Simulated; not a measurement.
# Timings for C2H6AlO: HF and r²SCAN

C2H6AlO (SMILES [CH2+][CH2][AlH][OH]) has 10 atoms, and is taken here with a charge of +1 and with spin multiplicity 1. A run at the r²SCAN-D4/def2-SVP level (90 basis functions) needed 2.1 s, on 1 thread of an Arm Neoverse V2. Every run below took under ten seconds.

Neighbour distances include: Al–O 1.61 Å, Al–C 2.26 Å, C–C 1.35 Å, Al–H 1.49 Å. Single points, run with an electronic-structure code. Hardware for each run: 1 thread of an Arm Neoverse V2.

| Method | Basis | Energy (hartree) | Wall time | Notes |
| --- | --- | --- | --- | --- |
| r²SCAN-D4 | def2-SVP (90 functions) | −396.91659 | 2.1 s | no search from other starts |
| HF | STO-3G (30 functions) | −390.96778 | 0.14 s |  |

No cost ratio is given, since the runs differ in settings.

The r²SCAN-D4/def2-SVP run was launched with `dft run input.yaml --threads 1 --pin off --max-ram 2610MiB --events-out events.jsonl --progress --plain --runs-dir runs`.

Each time is the wall time of a single run on a shared host, where other jobs can slow it. The times of the program are those of a development build of December 2026. Unless noted, its times include a search for a lower state from other starts. The results hold for the settings shown, and need not be converged.
